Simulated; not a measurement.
AsH3Se: results and run times by method

AsH3Se has 5 atoms, and is taken here with a charge of +1 and with spin multiplicity 2. A run at the CCSDT(Q)/cc-pVDZ level (69 basis functions) finished in 4.5 min, on 1 thread of an Intel Xeon at 2.5 GHz.

Neighbour distances: As–Se 2.66 Å, Se–H 1.47 Å, As–H 1.51 to 1.56 Å. Single points, run with an electronic-structure code. Hardware for each run: 1 thread of an Intel Xeon at 2.5 GHz.

Method    Basis                    Energy (hartree)  Correlation energy (hartree)  Wall time  Notes
PBE       cc-pVDZ (69 functions)   −4638.09491       –                             26 s       unrestricted
B97M-V    cc-pVDZ (69 functions)   −4637.93056       –                             1.9 min    unrestricted
r²SCAN    cc-pVDZ (69 functions)   −4638.76428       –                             59 s       unrestricted
HF        cc-pVDZ (69 functions)   −4635.37887       –                             36 s       unrestricted
B3LYP     cc-pVDZ (69 functions)   −4638.87060       –                             43 s       unrestricted
PBE0      cc-pVDZ (69 functions)   −4638.22853       –                             39 s       unrestricted
r²SCANh   cc-pVDZ (69 functions)   −4638.75421       –                             52 s       unrestricted
B2PLYP    cc-pVDZ (69 functions)   −4637.93231       –                             66 s       28 frozen orbitals; unrestricted
MP2       cc-pVDZ (69 functions)   −4635.60232       −0.22344                      87 s       18 frozen orbitals; unrestricted
RPA@PBE   cc-pVDZ (69 functions)   −4635.74887       −0.43719                      45 s       28 frozen orbitals; unrestricted
CCSD(T)   def2-SVP (79 functions)  −4635.11692       −0.25468                      10 s       28 frozen orbitals; unrestricted; no search from other starts; density fitting
CCSDT     STO-3G (39 functions)    −4625.13687       −0.09516                      24 s       28 frozen orbitals; restricted open-shell; scalar-relativistic
CCSDT(Q)  cc-pVDZ (69 functions)   −4635.63459       −0.28814                      4.5 min    28 frozen orbitals; restricted open-shell

No ratio to PBE/cc-pVDZ is drawn for the higher levels, because of different settings or searches for a lower state. Some correlated runs don't start from the lowest Hartree–Fock determinant. ⟨S²⟩ of the unrestricted determinant reaches 1.69, against 0.75 for a pure spin state. The T1 diagnostic reaches 0.094, so coupled cluster is less dependable here than usual.

The CCSDT(Q)/cc-pVDZ run was launched with:
    dft run in.yaml --threads 1 --pin off --events-out ev --progress --plain --max-ram 2393MiB

Times are wall-clock times, each measured once on a host shared with other jobs, which makes it rough. The times of the program are those of a development build of December 2026. Unless noted, its times include a search for a lower state from other starts. Results belong to these settings; their convergence is not shown here.
